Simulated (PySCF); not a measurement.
# What PBE and CAM-B3LYP cost for C4N4Ta

C4N4Ta has 9 atoms, and is taken here with a charge of +1 and with spin multiplicity 1. A run at the CAM-B3LYP level (144 basis functions) finished in 19 s in PySCF, on 4 threads of an Arm Neoverse V1, building on an earlier run. Every run below took under a minute.

Neighbour distances: Ta–N 1.93 Å, C–N 1.21 Å. Single points with forces, computed with PySCF 2.14.0. Settings: Ta def2-SVP with ECP60, N def2-SVP, C def2-SVP (144 functions); density fitting; started from an earlier run. Hardware for each run: 4 threads of an Arm Neoverse V1.

| Method | Energy (hartree) | HOMO–LUMO gap (eV) | Wall time |
| --- | --- | --- | --- |
| PBE | −427.38186 | 2.13 | 15 s |
| TPSS | −427.86853 | 2.47 | 21 s |
| CAM-B3LYP | −427.54995 | 7.13 | 19 s |
| ωB97X | −427.67646 | 9.24 | 19 s |

No ratio to PBE is drawn for TPSS, CAM-B3LYP or ωB97X, because of a start from an earlier run.

The CAM-B3LYP run was launched with `OMP_NUM_THREADS=4 python run.py`.

Times are wall-clock times, each measured once on a host shared with other jobs, which makes it rough. The results hold for the settings shown, and need not be converged.
